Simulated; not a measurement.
What PBE and CCSD(T) cost for BSiNH4S

BSiNH4S has 8 atoms, and is taken here as neutral and with spin multiplicity 1. A run at the CCSD(T)/def2-TZVPP level (202 basis functions) took 69 s, on 2 threads of an Intel Xeon Platinum 8259CL (Cascade Lake).

Neighbour distances include: N–S 1.72 Å, B–S 2.06 Å, Si–N 1.71 Å, B–N 1.48 Å. Single points, run with an electronic-structure code. Settings: def2-TZVPP (202 functions). Each one ran with 2 threads of an Intel Xeon Platinum 8259CL (Cascade Lake).

Method     Energy (hartree)  Correlation energy (hartree)  HOMO–LUMO gap (eV)  Wall time  Notes
PBE-D4     −769.28028        –                             –                   3.1 s
r²SCAN-D4  −769.59607        –                             –                   7.0 s
B3LYP-D4   −769.75834        –                             –                   4.8 s
PBE0-D4    −769.34235        –                             4.60                6.0 s
ωB97M-V    −769.62415        –                             –                   15 s
CCSD(T)    −768.60207        −0.67545                      –                   69 s       12 frozen orbitals

On like hardware and at like settings, r²SCAN-D4 took about 2.3 times as long as PBE-D4, ωB97M-V about 4.8 times and CCSD(T) about 22 times.

The CCSD(T) run was launched with:
    dft run in.yaml --threads 2 --pin off --events-out ev --progress --plain --max-ram 4352MiB

Each time is the wall time of a single run on a host shared with other jobs, which makes it rough. The times of the program are those of a development build of December 2026. Unless noted, its times include a search for a lower state from other starts. Results belong to these settings; their convergence is not shown here.
